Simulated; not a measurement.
# How long does CCSD(T) take for C2H5AlFLi?

C2H5AlFLi has 10 atoms, and is taken here as neutral and with spin multiplicity 1. A run at the CCSD(T)/def2-SVP level (94 basis functions) finished in 5.1 s, on 2 threads of an Arm Neoverse V2.

Neighbour distances include: Al–F 1.80 Å, Al–C 1.92 to 2.04 Å, Li–Al 2.50 Å, C–C 1.57 Å. Single points, computed with an electronic-structure code. Each run used 2 threads of an Arm Neoverse V2.

| Method | Basis | Energy (hartree) | Correlation energy (hartree) | Wall time | Notes |
| --- | --- | --- | --- | --- | --- |
| MP2 | def2-TZVPP (224 functions) | −428.33578 | −0.73396 | 4.2 s | 8 frozen orbitals |
| CCSD(T) | def2-SVP (94 functions) | −427.90937 | −0.60695 | 5.1 s | 8 frozen orbitals |

No ratio is drawn from the two times, since the runs differ in settings.

Another geometry was used too. Neighbour distances include: Al–F 1.76 Å, Al–C 1.94 to 2.07 Å, Li–Al 2.56 Å, C–C 1.64 Å. Single point, run with an electronic-structure code. Settings: def2-SVP (94 functions); no search from other starts. r²SCAN-D4 took 2.0 s on 2 threads of an Arm Neoverse V2. Result: energy −428.74262 hartree.

The CCSD(T)/def2-SVP run was launched with `dft run input.yaml --threads 2 --pin off --max-ram 4350MiB --events-out events.jsonl --progress --plain --runs-dir runs`.

Times are wall-clock times, each measured once on a host shared with other jobs, which makes it rough. The program was a development build of December 2026, and later builds may differ in speed. Unless noted, its times include a search for a lower state from other starts. Results belong to these settings; their convergence is not shown here.
